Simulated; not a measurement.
# C4H4OS2 at 3 levels of theory: results, times and hardware

C4H4OS2 (SMILES Sc1coc(S)c1) has 11 atoms, and is taken here as neutral and with spin multiplicity 1. A run at the CCSD(T)/def2-SVP level (126 basis functions) finished in 37 s, on 2 threads of an Intel Xeon at 2.5 GHz (Skylake/Cascade Lake). Every run below took under a minute.

Neighbour distances include: C–S 1.76 to 1.77 Å, C–O 1.35 to 1.37 Å, C–C 1.37 to 1.44 Å, S–H 1.36 Å. Single points, computed with an electronic-structure code. Each run used 2 threads of an Intel Xeon at 2.5 GHz (Skylake/Cascade Lake).
- MP2 (def2-TZVPP, 295 functions; 15 frozen orbitals): 28 s; energy −1025.00522 hartree, correlation energy −1.21113 hartree
- CCSD(T) (def2-SVP, 126 functions; 15 frozen orbitals): 37 s; energy −1024.30636 hartree, correlation energy −1.05133 hartree

No cost ratio is given, since the runs differ in settings.

Another geometry was used too. Neighbour distances include: C–S 1.75 Å, C–O 1.34 to 1.35 Å, C–C 1.36 to 1.42 Å, S–H 1.33 Å. Single point, computed with an electronic-structure code. Settings: def2-SVP (126 functions); no search from other starts. r²SCAN-D4 took 4.8 s on 2 threads of an Intel Xeon at 2.5 GHz (Skylake/Cascade Lake). Result: energy −1025.80685 hartree, HOMO–LUMO gap 4.46 eV.

The CCSD(T)/def2-SVP run was launched with `dft run input.yaml --threads 2 --pin off --max-ram 5220MiB --events-out events.jsonl --progress --plain --runs-dir runs`.

Each time is the wall time of a single run on a host shared with other jobs, which makes it rough. The program was a development build of December 2026, and later builds may differ in speed. Unless noted, its times include a search for a lower state from other starts. The results hold for the settings shown, and need not be converged.
